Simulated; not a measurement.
# C2H2OTe at 6 levels of theory: results, times and hardware

C2H2OTe (SMILES C#CO[TeH]) has 6 atoms, and is taken here as neutral and with spin multiplicity 1. A run at the CCSD(T)/def2-TZVPP level (171 basis functions) needed 57 s, on 2 threads of an Intel Xeon Platinum 8259CL (Cascade Lake). Every run below took under a minute.

Neighbour distances include: Te–O 2.01 Å, C–O 1.29 Å, C–C 1.20 Å, Te–H 1.66 Å. Single points, computed with an electronic-structure code. Settings: def2-TZVPP (171 functions); core potential. Each one ran with 2 threads of an Intel Xeon Platinum 8259CL (Cascade Lake).
- PBE-D4: 2.2 s; energy −420.43752 hartree
- r²SCAN-D4: 3.3 s; energy −420.63351 hartree
- B3LYP-D4: 2.7 s; energy −420.71432 hartree
- PBE0-D4: 2.9 s; energy −420.44937 hartree, HOMO–LUMO gap 4.14 eV
- ωB97M-V: 7.0 s; energy −420.53438 hartree
- CCSD(T) (7 frozen orbitals): 57 s; energy −419.73260 hartree, correlation energy −1.01881 hartree

At the same numerical settings on the same kind of machine, r²SCAN-D4 took about 1.5 times as long as PBE-D4, ωB97M-V about 3.2 times and CCSD(T) about 26 times.

The CCSD(T) run was launched with `dft run in.yaml --threads 2 --pin off --events-out ev --progress --plain --max-ram 4352MiB`.

Each time is the wall time of a single run on a shared host, where other jobs can slow it. The times of the program are those of a development build of December 2026. Unless noted, its times include a search for a lower state from other starts. Results belong to these settings; their convergence is not shown here.
